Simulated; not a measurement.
Na6Sb: results and run times by method

Na6Sb has 7 atoms, and is taken here as neutral and with spin multiplicity 2. A run at the CCSD(T)/def2-SVP level (116 basis functions) needed 1.8 min, on 4 threads of an Intel Xeon 6975P-C (Granite Rapids), building on an earlier run.

Neighbour distances: Na–Sb 3.01 to 3.06 Å, Na–Na 3.39 to 3.52 Å. Single points, run with an electronic-structure code. Settings: unrestricted; no search from other starts. Each run used 4 threads of an Intel Xeon 6975P-C (Granite Rapids).

Method     Basis                      Energy (hartree)  Correlation energy (hartree)  Dipole (D)  Wall time  Notes
LDA        def2-TZVP (242 functions)  −1208.70036       –                             –           4.1 s      core potential; started from an earlier run
PBE-D4     def2-TZVP (242 functions)  −1213.43479       –                             1.06        8.5 s      core potential; started from an earlier run; also forces
r²SCAN-D4  def2-TZVP (242 functions)  −1214.03056       –                             –           37 s       core potential; started from an earlier run
HF         STO-3G (81 functions)      −7209.79230       –                             –           1.9 s
LC-ωPBE    def2-TZVP (242 functions)  −1213.71434       –                             –           30 s       core potential; started from an earlier run
PBE0-D4    def2-TZVP (242 functions)  −1213.52639       –                             –           18 s       core potential; started from an earlier run
ωB97M-V    def2-TZVP (242 functions)  −1213.97170       –                             –           41 s       core potential; started from an earlier run
MP2        def2-TZVP (242 functions)  −1211.87892       −1.40010                      –           21 s       10 frozen orbitals; core potential; started from an earlier run
RPA@PBE    def2-TZVP (242 functions)  −1212.51170       −2.08458                      –           19 s       10 frozen orbitals; core potential; started from an earlier run
CCSD(T)    def2-SVP (116 functions)   −1210.34023       −0.21870                      –           1.8 min    10 frozen orbitals; core potential; started from an earlier run

No ratio to PBE-D4/def2-TZVP is drawn for the higher levels, since the runs differ in settings. ⟨S²⟩ of the unrestricted determinant reaches 1.81, against 0.75 for a pure spin state. The T1 diagnostic reaches 0.051, so coupled cluster is less dependable here than usual.

The CCSD(T)/def2-SVP run was launched with:
    dft run in.yaml --threads 4 --pin off --events-out ev --progress --plain --max-ram 8704MiB

Times are wall-clock times, each measured once on a host shared with other jobs, which makes it rough. The times of the program are those of a development build of December 2026. The results hold for the settings shown, and need not be converged.
